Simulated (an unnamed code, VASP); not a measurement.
# How long does r²SCAN take for SnI2?

The system is a crystal of composition SnI2. A relaxation of cell and atoms at the r²SCAN+rVV10 level (3 atoms, 6×6×4 k mesh) finished in 63 s in the unnamed code, on 2 threads of an Arm Neoverse V2.

Starting cell: 3 atoms, space group P-6m2, edges of 4.289, 4.289 and 8.606 Å, angles of 90°, 90° and 120°, 45.69 Å³ per atom. Relaxation of cell and atoms, computed with the unnamed code. Settings: plane waves to 500 eV with PAW; a 6×6×4 k mesh; no spin polarisation. r²SCAN+rVV10 took 63 s on 2 threads of an Arm Neoverse V2. Result: relaxed volume 43.66 Å³/atom, gap 1.65 eV.

Starting cell: 6 atoms, space group P1, edges of 8.631, 4.310 and 8.540 Å, angles of 88.6°, 90.4° and 120.4°, 45.65 Å³ per atom. Relaxation of cell and atoms, run with VASP 6.6.1. Settings: plane waves to 500 eV with PAW (I, Sn_d); a 6×6×2 k mesh; no spin polarisation; PBEsol, with 1 MPI rank on an AMD EPYC (Zen 5). Result: relaxed volume 45.52 Å³/atom, gap 1.67 eV.

The r²SCAN+rVV10 run was launched with `dft run input.yaml --threads 2 --pin off --max-ram 2211MiB --backend cpu --events-out ev --progress --plain --runs-dir out`.

Each time is the wall time of a single run on a host shared with other jobs, which makes it rough. The unnamed code was a development build of December 2026, and later builds may differ in speed. Gaps are read on the k mesh, which can miss the band edges. The results hold for the settings shown, and need not be converged.
